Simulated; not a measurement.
# Ir3Al: results and run times by method

The system is a crystal of composition Ir3Al. A run at the r²SCAN level (4 atoms, 14×14×14 k mesh) needed 40 s, on 1 thread of an Intel Xeon 6975P-C (Granite Rapids). Every run below took under a minute.

Cell: 4 atoms, space group I4/mmm, edges of 4.683 Å, angles of 131°, 131° and 71.9°, 14.32 Å³ per atom. Single points with forces and stress, run with an electronic-structure code. Settings: a 14×14×14 k mesh; no spin polarisation. Each run used 1 thread of an Intel Xeon 6975P-C (Granite Rapids).

| Method | Basis | Gap (eV) | Pressure (GPa) | Wall time | Notes |
| --- | --- | --- | --- | --- | --- |
| PBE | PAW, 420 eV | none | 0.0 | 56 s | also bands on a path, DOS, Bader charges, populations and fields on a grid |
| r²SCAN | PAW, 500 eV | none | −6.0 | 40 s |  |

No cost ratio is given, since the runs differ in settings.

The r²SCAN run was launched with `dft run input.yaml --threads 1 --pin off --max-ram 2560MiB --backend cpu --events-out ev --progress --plain --runs-dir out`.

Each time is the wall time of a single run on a shared host, where other jobs can slow it. The program was a development build of December 2026, and later builds may differ in speed. The results hold for the settings shown, and need not be converged.
